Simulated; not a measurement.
# Timings for ZrSi47C47: r²SCAN and HSE06

The system is a supercell of composition ZrSi47C47. A run at the HSE06 level (95 atoms, 1×1×1 shifted k mesh) needed 3.9 min, on 8 threads of an Arm Neoverse V1.

Cell: 95 atoms, edges of 10.718, 10.718 and 10.129 Å, angles of 90°, 90° and 120°, 10.61 Å³ per atom. Single points with forces, computed with an electronic-structure code. Settings: a 1×1×1 shifted k mesh; no spin polarisation. Each run used 8 threads of an Arm Neoverse V1.
- r²SCAN (plane waves to 500 eV with PAW (an earlier set)): 21 s; gap 0.77 eV, largest force 0.185 eV/Å
- HSE06 (plane waves to 420 eV with PAW (an earlier set)): 3.9 min; gap 1.26 eV, largest force 0.318 eV/Å

No ratio is drawn from the two times, since the runs differ in settings.

The HSE06 run was launched with `dft run input.yaml --threads 8 --pin off --max-ram 19783MiB --backend cpu --events-out ev --progress --plain --runs-dir out`.

Times are wall-clock times, each measured once on a shared host, where other jobs can slow it. The program was a development build of December 2026, and later builds may differ in speed. Gaps lie between the cell's highest filled and lowest empty level on the k mesh. Results belong to these settings; their convergence is not shown here.
